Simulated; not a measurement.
# Timings for CH6NSbSi: LDA, CCSD(T) and more

CH6NSbSi (SMILES [CH2]1N[SiH2][SbH]1) has 10 atoms, and is taken here as neutral and with spin multiplicity 1. A run at the CCSD(T)/def2-TZVPP level (238 basis functions) finished in 37 s, on 4 threads of an Intel Xeon 6975P-C (Granite Rapids). Every run below took under a minute.

Neighbour distances include: Si–Sb 2.57 Å, C–Sb 2.22 Å, Si–N 1.72 Å, C–N 1.45 Å. Single points, computed with an electronic-structure code. Settings: core potential. Hardware for each run: 4 threads of an Intel Xeon 6975P-C (Granite Rapids).

| Method | Basis | Energy (hartree) | Correlation energy (hartree) | HOMO–LUMO gap (eV) | Dipole (D) | Wall time | Notes |
| --- | --- | --- | --- | --- | --- | --- | --- |
| LDA | def2-TZVPP (238 functions) | −623.89226 | – | 3.77 | – | 0.75 s |  |
| revPBE-D4 | def2-TZVPP (238 functions) | −626.23876 | – | 3.90 | – | 1.1 s |  |
| B97M-V | def2-TZVPP (238 functions) | −626.16872 | – | 4.36 | – | 4.2 s |  |
| r²SCAN-D4 | def2-TZVPP (238 functions) | −626.26778 | – | 4.35 | 1.29 | 2.4 s | also forces |
| HSE06-D4 | def2-TZVPP (238 functions) | −626.02054 | – | 5.18 | – | 1.9 s |  |
| PBE0-D4 | def2-TZVPP (238 functions) | −626.03481 | – | 5.94 | – | 1.6 s |  |
| r²SCAN0-D4 | def2-TZVPP (238 functions) | −626.22298 | – | 6.24 | – | 2.4 s |  |
| B2PLYP | def2-TZVPP (238 functions) | −625.84042 | – | – | – | 3.0 s | 11 frozen orbitals |
| MP2 | def2-QZVPP (446 functions) | −625.18649 | −1.13155 | – | – | 11 s | 11 frozen orbitals |
| RPA@PBE | def2-TZVPP (238 functions) | −625.32918 | −1.34440 | – | – | 3.1 s | 11 frozen orbitals |
| CCSD(T) | def2-TZVPP (238 functions) | −624.95526 | −0.91580 | – | – | 37 s | 11 frozen orbitals |

On like hardware and at like settings, B2PLYP/def2-TZVPP took about 2.7 times as long as revPBE-D4/def2-TZVPP, RPA@PBE/def2-TZVPP about 2.9 times and CCSD(T)/def2-TZVPP about 33 times. No ratio to revPBE-D4/def2-TZVPP is drawn for r²SCAN-D4/def2-TZVPP or MP2/def2-QZVPP, since the runs differ in settings.

Each time is the wall time of a single run on a shared host, where other jobs can slow it. The program was a development build of December 2026, and later builds may differ in speed. Unless noted, its times include a search for a lower state from other starts. Results belong to these settings; their convergence is not shown here.
